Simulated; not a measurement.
# Timings for NaGaO2: PBE, HSE06 and more

The system is a crystal of composition NaGaO2. A run at the HSE06 level (4 atoms, 6×6×4 k mesh) took 82 s, on 4 threads of an Arm Neoverse N1. Every run below took under five minutes.

Cell: 4 atoms, space group C222, edges of 3.110, 3.110 and 5.314 Å, angles of 90°, 90° and 91.8°, 12.84 Å³ per atom. Single points with forces, stress and bands on a path, run with an electronic-structure code. Settings: no spin polarisation. Each one ran with 4 threads of an Arm Neoverse N1.
- PBE (plane waves to 420 eV with PAW; 8×8×6 mesh): 5.0 s; gap 2.29 eV, pressure 4.9 GPa, largest force 0.368 eV/Å
- r²SCAN (plane waves to 500 eV with PAW; 8×8×6 mesh): 11 s; gap 2.82 eV, pressure 0.0 GPa, largest force 0.000 eV/Å
- HSE06 (plane waves to 420 eV with PAW; 6×6×4 mesh; also fields on a grid): 82 s; gap 3.99 eV, pressure 0.4 GPa, largest force 0.058 eV/Å

No ratio to PBE is drawn for r²SCAN or HSE06, since the runs differ in settings.

The HSE06 run was launched with `dft run input.yaml --threads 4 --pin off --max-ram 3686MiB --backend cpu --events-out ev --progress --plain --runs-dir out`.

Times are wall-clock times, each measured once on a shared host, where other jobs can slow it. The program was a development build of December 2026, and later builds may differ in speed. Gaps are read on the k mesh, which can miss the band edges. Results belong to these settings; their convergence is not shown here.
